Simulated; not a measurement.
# Mg2Ge: results and run times by method

The system is a periodic cell of composition Mg2Ge. A run at the HSE06 level (192 atoms, 1×1×1 k mesh) needed 10 min, on one NVIDIA GB300 GPU and 8 threads of an Arm Neoverse V2.

Cell: 192 atoms, space group Fm-3m, edges of 17.999 Å, angles of 60°, 21.48 Å³ per atom. Single points with forces, populations and analysis of states, run with an electronic-structure code. Settings: a 1×1×1 k mesh; no spin polarisation. Each one ran with one NVIDIA GB300 GPU and 8 threads of an Arm Neoverse V2.
- r²SCAN (plane waves to 500 eV with PAW): 35 s; gap 0.41 eV
- HSE06 (plane waves to 420 eV with PAW): 10 min; gap 0.52 eV

No cost ratio is given, since the runs differ in settings.

Times are wall-clock times, each measured once on a host shared with other jobs, which makes it rough. Other jobs may have used the GPU too. The times of the program are those of a development build of December 2026. Gaps are read on the k mesh, which can miss the band edges. The results hold for the settings shown, and need not be converged.
